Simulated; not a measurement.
# How long does PBE0 take for Si21SbH28?

Si21SbH28 has 50 atoms, and is taken here with a charge of +1 and with spin multiplicity 3, which need not be its ground state. A run at the PBE0-D4/def2-SVP level (544 basis functions) needed 14 s, on one NVIDIA H100 GPU and 2 threads of an AMD EPYC 7R13 (Zen 3).

Neighbour distances: Si–Sb 2.60 Å, Si–Si 2.34 to 2.36 Å, Si–H 1.51 Å. Single points, run with an electronic-structure code. Settings: def2-SVP (544 functions); unrestricted; no search from other starts; density fitting; core potential. Each run used one NVIDIA H100 GPU and 2 threads of an AMD EPYC 7R13 (Zen 3).
- LDA (started from an earlier run): 8.5 s; energy −6309.70555 hartree
- PBE-D4 (started from an earlier run): 9.5 s; energy −6331.47871 hartree
- PBE0-D4: 14 s; energy −6332.09803 hartree

No ratio to PBE-D4 is drawn for PBE0-D4, since the runs differ in settings.

The PBE0-D4 run was launched with `dft run in.yaml --threads 2 --pin off --events-out ev --progress --plain --max-ram 22528MiB --backend cuda --devices 0, --max-vram 18GiB`.

Times are wall-clock times, each measured once on a shared host, where other jobs can slow it. Other jobs may have used the GPU too. The times of the program are those of a development build of December 2026. The results hold for the settings shown, and need not be converged.
